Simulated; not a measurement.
# The cost of calculations on C2H9FGeSi

C2H9FGeSi (SMILES C[SiH]([GeH3])CF) has 14 atoms, and is taken here as neutral and with spin multiplicity 1. A run at the CCSD(T)/def2-SVP level (137 basis functions) took 65 s, on 2 threads of an Intel Xeon at 2.5 GHz (Skylake/Cascade Lake). Every run below took under five minutes.

Neighbour distances include: Ge–Si 2.38 Å, Si–C 1.88 to 1.91 Å, C–F 1.38 Å, Ge–H 1.54 Å. Single points, run with an electronic-structure code. Each run used 2 threads of an Intel Xeon at 2.5 GHz (Skylake/Cascade Lake).

| Method | Basis | Energy (hartree) | Correlation energy (hartree) | Wall time | Notes |
| --- | --- | --- | --- | --- | --- |
| MP2 | def2-TZVPP (309 functions) | −2545.78578 | −0.98992 | 31 s | 17 frozen orbitals |
| CCSD(T) | def2-SVP (137 functions) | −2545.10087 | −0.88648 | 65 s | 17 frozen orbitals |

No ratio is drawn from the two times, since the runs differ in settings.

Another geometry was used too. Neighbour distances include: Ge–Si 2.34 Å, Si–C 1.90 to 1.93 Å, C–F 1.39 Å, Ge–H 1.49 to 1.50 Å. Single point, computed with an electronic-structure code. Settings: def2-SVP (137 functions); no search from other starts. r²SCAN-D4 took 10 s on 2 threads of an Intel Xeon at 2.5 GHz (Skylake/Cascade Lake). Result: energy −2547.33944 hartree, HOMO–LUMO gap 7.02 eV.

The CCSD(T)/def2-SVP run was launched with `dft run input.yaml --threads 2 --pin off --max-ram 5220MiB --events-out events.jsonl --progress --plain --runs-dir runs`.

Each time is the wall time of a single run on a shared host, where other jobs can slow it. The times of the program are those of a development build of December 2026. Unless noted, its times include a search for a lower state from other starts. Results belong to these settings; their convergence is not shown here.
